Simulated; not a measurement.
# Zr3Bi at 2 levels of theory: results, times and hardware

The system is a crystal of composition Zr3Bi. A relaxation of cell and atoms at the r²SCAN level (4 atoms, 4×4×4 k mesh) took 23 s, on 1 thread of a virtual AMD Turin (Zen 5). Every run below took under a minute.

Starting cell: 4 atoms, space group Pm-3m, edges of 4.575 Å, angles of 90°, 23.93 Å³ per atom. Relaxations of cell and atoms, run with an electronic-structure code. Settings: no spin polarisation.

| Method | Basis | k mesh | Relaxed volume (Å³/atom) | Gap (eV) | Wall time | Hardware |
| --- | --- | --- | --- | --- | --- | --- |
| PBE | PAW, 420 eV | 10×10×10 | 23.11 | none | 24 s | 1 thread, Intel Xeon 6975P-C (Granite Rapids) |
| r²SCAN | PAW, 500 eV | 4×4×4 | 22.86 | none | 23 s | 1 thread, virtual AMD Turin (Zen 5) |

No ratio is drawn from the two times, since the runs differ in hardware and settings.

The r²SCAN run was launched with `dft run input.yaml --threads 1 --pin off --max-ram 3072MiB --backend cpu --events-out ev --progress --plain --runs-dir out`.

Times are wall-clock times, each measured once on a host shared with other jobs, which makes it rough. The program was a development build of December 2026, and later builds may differ in speed. The results hold for the settings shown, and need not be converged.
